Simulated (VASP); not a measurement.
PbS at 2 levels of theory: results, times and hardware

The system is a crystal of composition PbS. A run at the r²SCAN level (2 atoms, 4×4×4 k mesh) needed 1.9 min in VASP, with 1 MPI rank on an AMD EPYC 7R13 (Zen 3). Every run below took under five minutes.

Cell: 2 atoms, space group I4mm, edges of 4.243 Å, angles of 60°, 27.00 Å³ per atom. Single point with forces and stress, computed with VASP 6.6.1. Settings: plane waves to 500 eV with PAW (Pb_d, S); a 4×4×4 k mesh; no spin polarisation. PBE took 14 s with 1 MPI rank on an Intel Xeon Platinum 8375C (Ice Lake). Result: gap 0.72 eV, pressure 0.5 GPa, largest force 0.019 eV/Å.

Another cell: 2 atoms, edges of 4.200 Å, angles of 60°, 26.20 Å³ per atom. Single point with forces and stress, computed with VASP 6.6.1. Settings: plane waves to 550 eV with PAW (Pb_d, S); a 4×4×4 k mesh; no spin polarisation. r²SCAN took 1.9 min with 1 MPI rank on an AMD EPYC 7R13 (Zen 3). Result: gap 0.64 eV, pressure 1.1 GPa, largest force 0.006 eV/Å.

The time of r²SCAN includes a first step with PBE, which took 22 s.

Each step of the r²SCAN run was launched with:
    mpirun -np 1 vasp_std > vasp.out

Times are wall-clock times, each measured once on a shared host, where other jobs can slow it. Gaps are read on the k mesh, which can miss the band edges. The results hold for the settings shown, and need not be converged.
